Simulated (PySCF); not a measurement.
# How long does PBE0 take for C3H20Al3OP3Si?

C3H20Al3OP3Si (SMILES C[Si](C)(C)[O][AlH-]1[PH2+][AlH2-][PH2+][AlH2-][PH2+]1) has 31 atoms, and is taken here as neutral and with spin multiplicity 1. An NMR calculation at the PBE0/pcSseg-1 level (336 basis functions) needed 3.5 min in PySCF, on 1 thread of an Arm Neoverse V2. Every run below took under five minutes.

Neighbour distances include: Al–P 2.42 to 2.44 Å, Si–O 1.64 Å, Al–O 1.68 Å, Si–C 1.90 to 1.91 Å. NMR calculations with field gradients, run with PySCF 2.14.0 (with in-house routines). Settings: density fitting. Hardware for each run: 1 thread of an Arm Neoverse V2.
- BLYP (cc-pVDZ, 282 functions): 2.7 min; mean C shielding 186.0 ppm, mean H shielding 29.95 ppm, HOMO–LUMO gap 4.71 eV
- PBE0 (pcSseg-1, 336 functions; also fields on a grid): 3.5 min; mean C shielding 181.1 ppm, mean H shielding 29.89 ppm, HOMO–LUMO gap 6.70 eV

No cost ratio is given, since the runs differ in settings.

Each time is the wall time of a single run on a shared host, where other jobs can slow it. Results belong to these settings; their convergence is not shown here.
